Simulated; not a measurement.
# What PBEsol and HSE06 cost for Mg64Si31S

The system is a supercell of composition Mg64Si31S. A run at the HSE06 level (96 atoms, 1×1×1 shifted k mesh) took 38 s, on one NVIDIA GB200 GPU and 8 threads of an Arm Neoverse V2.

Cell: 96 atoms, edges of 12.649 Å, angles of 90°, 21.08 Å³ per atom. Single point with forces, populations and analysis of states, computed with an electronic-structure code. Settings: plane waves to 420 eV with PAW; a 1×1×1 shifted k mesh; no spin polarisation; symmetry off. HSE06 took 38 s on one NVIDIA GB200 GPU and 8 threads of an Arm Neoverse V2. Result: largest force 0.051 eV/Å.

At one k point in this cell, the results of HSE06 may be off.

Starting cell: 96 atoms, edges of 12.649 Å, angles of 90°, 21.08 Å³ per atom. Its atoms' positions may differ from those above. Relaxation of the atoms, computed with an electronic-structure code. Further output: populations. Settings: plane waves to 420 eV with PAW; a 1×1×1 shifted k mesh; no spin polarisation; symmetry off. PBEsol took 5.6 s on one NVIDIA GB200 GPU and 8 threads of an Arm Neoverse V2. Result: gap 0.12 eV.

The HSE06 run was launched with `dft run in.yaml --threads 8 --pin off --max-ram 118750MiB --runs-dir r --events-out ev --progress --plain --backend cuda --devices 0, --max-vram 170GiB`.

Times are wall-clock times, each measured once on a host shared with other jobs, which makes it rough. Other jobs may have used the GPU too. The program was a development build of December 2026, and later builds may differ in speed. Gaps lie between the cell's highest filled and lowest empty level on the k mesh. The results hold for the settings shown, and need not be converged.
